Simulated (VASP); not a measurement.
# The cost of calculations on InSbCl2

The system is a slab of composition InSbCl2. A run at the r²SCAN level (4 atoms, 9×9×1 k mesh) took 33 min in VASP, with 1 MPI rank on an AMD EPYC 7R13 (Zen 3).

Cell: 4 atoms, edges of 4.788, 4.788 and 35.373 Å, angles of 90°, 90° and 120°. Single points with forces and stress, run with VASP 6.6.1. Settings: a 9×9×1 k mesh; no spin polarisation.
- PBE-D3(BJ) (plane waves to 400 eV with PAW (Cl, In_d, Sb)): 4.2 min with 1 MPI rank on an AMD EPYC (Zen 5); gap 0.38 eV, largest force 0.011 eV/Å
- r²SCAN (plane waves to 440 eV with PAW (Cl, In_d, Sb)): 33 min with 1 MPI rank on an AMD EPYC 7R13 (Zen 3); gap 0.66 eV, largest force 0.207 eV/Å

No ratio is drawn from the two times, since the runs differ in hardware and settings. The time of r²SCAN includes a first step with PBE, which took 6.3 min. A busy host probably lengthened the run of r²SCAN.

Each step of the r²SCAN run was launched with `mpirun -np 1 vasp_std > vasp.out`.

Each time is the wall time of a single run on a shared host, where other jobs can slow it. Gaps lie between the cell's highest filled and lowest empty level on the k mesh. Results belong to these settings; their convergence is not shown here.
